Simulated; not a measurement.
# What B3LYP and PBE0 cost for CH5BCl2O2

CH5BCl2O2 has 11 atoms, and is taken here as neutral and with spin multiplicity 1. A geometry optimisation at the PBE0-D4/def2-SVP level (117 basis functions) finished in 31 s, on 4 threads of an Arm Neoverse V1.

Neighbour distances at the start include: B–Cl 1.76 to 1.78 Å, C–O 1.43 Å, B–O 1.38 Å, O–H 0.97 to 0.99 Å. No bond of normal length joins BHOCl2 and CH4O, which come within 2.21 Å. Geometry optimisation, computed with an electronic-structure code. Settings: 6-31G* (108 functions). B3LYP took 31 s on 4 threads of an AMD EPYC 7R43 (Zen 3). Result: energy −1136.92657 hartree, dipole 3.01 D.

Neighbour distances at the start include: B–Cl 1.75 to 1.83 Å, C–O 1.40 Å, B–O 1.33 Å, O–H 0.96 to 0.98 Å. No bond of normal length joins BHOCl2 and CH4O, which come within 2.57 Å. Geometry optimisation, computed with an electronic-structure code. Settings: def2-SVP (117 functions). PBE0-D4 took 31 s on 4 threads of an Arm Neoverse V1. Result: energy −1135.96497 hartree, dipole 5.03 D.

The PBE0-D4/def2-SVP run was launched with `dft run input.yaml --threads 4 --pin off --max-ram 5120MiB --backend cpu --events-out ev --progress --plain --runs-dir out`.

Each time is the wall time of a single run on a shared host, where other jobs can slow it. The times of the program are those of a development build of December 2026. Unless noted, its times include a search for a lower state from other starts. Results belong to these settings; their convergence is not shown here.
